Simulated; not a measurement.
What LDA and CCSD(T) cost for C2H3OSb

C2H3OSb (SMILES C#C[O][SbH2]) has 7 atoms, and is taken here as neutral and with spin multiplicity 1. A run at the CCSD(T)/def2-TZVPP level (185 basis functions) needed 63 s, on 2 threads of an AMD EPYC 9B14.

Neighbour distances include: Sb–O 2.02 Å, C–O 1.28 Å, C–C 1.20 Å, Sb–H 1.71 Å. Single points, computed with an electronic-structure code. Settings: core potential. Each one ran with 2 threads of an AMD EPYC 9B14.

Method      Basis                       Energy (hartree)  Correlation energy (hartree)  HOMO–LUMO gap (eV)  Dipole (D)  Wall time  Notes
LDA         def2-TZVPP (185 functions)  −391.83603        –                             2.78                –           1.0 s
revPBE-D4   def2-TZVPP (185 functions)  −393.48062        –                             2.84                –           1.7 s
B97M-V      def2-TZVPP (185 functions)  −393.44102        –                             3.19                –           5.5 s
r²SCAN-D4   def2-TZVPP (185 functions)  −393.46992        –                             3.23                3.06        3.6 s      also forces
HSE06-D4    def2-TZVPP (185 functions)  −393.28114        –                             4.07                –           2.1 s
PBE0-D4     def2-TZVPP (185 functions)  −393.29098        –                             4.84                –           2.0 s
r²SCANh-D4  def2-TZVPP (185 functions)  −393.44660        –                             3.99                –           3.5 s
PBE-QIDH    def2-TZVPP (185 functions)  −393.05918        –                             –                   –           4.3 s      7 frozen orbitals
MP2         def2-QZVPP (343 functions)  −392.74524        −1.16153                      –                   –           11 s       7 frozen orbitals
RPA@PBE     def2-TZVPP (185 functions)  −392.85040        −1.33083                      –                   –           4.2 s      7 frozen orbitals
CCSD(T)     def2-TZVPP (185 functions)  −392.50168        −0.92743                      –                   –           63 s       7 frozen orbitals

On like hardware and at like settings, PBE-QIDH/def2-TZVPP took about 4.3 times as long as LDA/def2-TZVPP, RPA@PBE/def2-TZVPP about 4.2 times and CCSD(T)/def2-TZVPP about 63 times. No ratio to LDA/def2-TZVPP is drawn for r²SCAN-D4/def2-TZVPP or MP2/def2-QZVPP, since the runs differ in settings.

The CCSD(T)/def2-TZVPP run was launched with:
    dft run in.yaml --threads 2 --pin off --events-out ev --progress --plain --max-ram 4352MiB

Each time is the wall time of a single run on a host shared with other jobs, which makes it rough. The program was a development build of December 2026, and later builds may differ in speed. Unless noted, its times include a search for a lower state from other starts. Results belong to these settings; their convergence is not shown here.
